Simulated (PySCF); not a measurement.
# The cost of calculations on C4H8Ga

C4H8Ga (SMILES C=CCC.[Ga+]) has 13 atoms, and is taken here with a charge of +1 and with spin multiplicity 1. A run at the PBE0-D3(BJ)/def2-TZVP level (220 basis functions) finished in 13 s in PySCF, on 1 thread of an Arm Neoverse V2. Every run below took under a minute.

Neighbour distances: C–C 1.36 to 1.53 Å, C–H 1.10 to 1.11 Å. No bond of normal length joins C4H8 and Ga, which come within 2.49 Å. Single points, run with PySCF 2.14.0 (with in-house routines). Settings: def2-TZVP (220 functions); density fitting. Hardware for each run: 1 thread of an Arm Neoverse V2.

| Method | Energy (hartree) | HOMO–LUMO gap (eV) | Wall time |
| --- | --- | --- | --- |
| LDA | −2077.38095 | 3.47 | 20 s |
| BP86-D3(BJ) | −2082.17179 | 3.54 | 24 s |
| CAM-B3LYP-D3(BJ) | −2081.92341 | 7.47 | 16 s |
| PBE0-D3(BJ) | −2081.45210 | 5.30 | 13 s |

On like hardware and at like settings, PBE0-D3(BJ) took about 0.67 times as long as LDA. A ratio under one can come from fewer iterations or a quieter host.

Each time is the wall time of a single run on a shared host, where other jobs can slow it. The results hold for the settings shown, and need not be converged.
